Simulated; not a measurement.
# What PBE and CCSD(T) cost for B4P4

B4P4 has 8 atoms, and is taken here with a charge of −1 and with spin multiplicity 2. A run at the CCSD(T)/def2-SVPD level (176 basis functions) needed 4.1 min, on 4 threads of an Arm Neoverse N1, building on an earlier run. Every run below took under five minutes.

Neighbour distances: B–P 1.81 to 1.88 Å, B–B 1.87 to 1.98 Å. Single points, run with an electronic-structure code. Settings: unrestricted; no search from other starts. Hardware for each run: 4 threads of an Arm Neoverse N1.

| Method | Basis | Energy (hartree) | Correlation energy (hartree) | Wall time | Notes |
| --- | --- | --- | --- | --- | --- |
| PBE-D4 | def2-TZVPD (320 functions) | −1464.23676 | – | 21 s | started from an earlier run |
| r²SCAN-D4 | def2-TZVPD (320 functions) | −1464.83185 | – | 43 s | started from an earlier run; also forces |
| HF | def2-TZVPD (320 functions) | −1461.76849 | – | 2.7 min | started from an earlier run |
| B3LYP-D4 | 6-31G (88 functions) | −1464.78870 | – | 3.8 s |  |
| PBE0-D4 | def2-TZVPD (320 functions) | −1464.35020 | – | 50 s | started from an earlier run |
| B2PLYP | def2-TZVPD (320 functions) | −1464.37751 | – | 43 s | 24 frozen orbitals; started from an earlier run |
| MP2 | def2-TZVPD (320 functions) | −1462.75378 | −0.98527 | 52 s | 24 frozen orbitals; started from an earlier run |
| RPA@PBE | def2-TZVPD (320 functions) | −1463.27860 | −1.59518 | 32 s | 24 frozen orbitals; started from an earlier run |
| CCSD(T) | def2-SVPD (176 functions) | −1462.14667 | −0.93246 | 4.1 min | 24 frozen orbitals; started from an earlier run |

No ratio to PBE-D4/def2-TZVPD is drawn for the higher levels, because of different settings or a start from an earlier run. ⟨S²⟩ of the unrestricted determinant reaches 0.99, against 0.75 for a pure spin state.

The CCSD(T)/def2-SVPD run was launched with `dft run in.yaml --threads 4 --pin off --events-out ev --progress --plain --max-ram 4787MiB`.

Times are wall-clock times, each measured once on a shared host, where other jobs can slow it. The program was a development build of December 2026, and later builds may differ in speed. The results hold for the settings shown, and need not be converged.
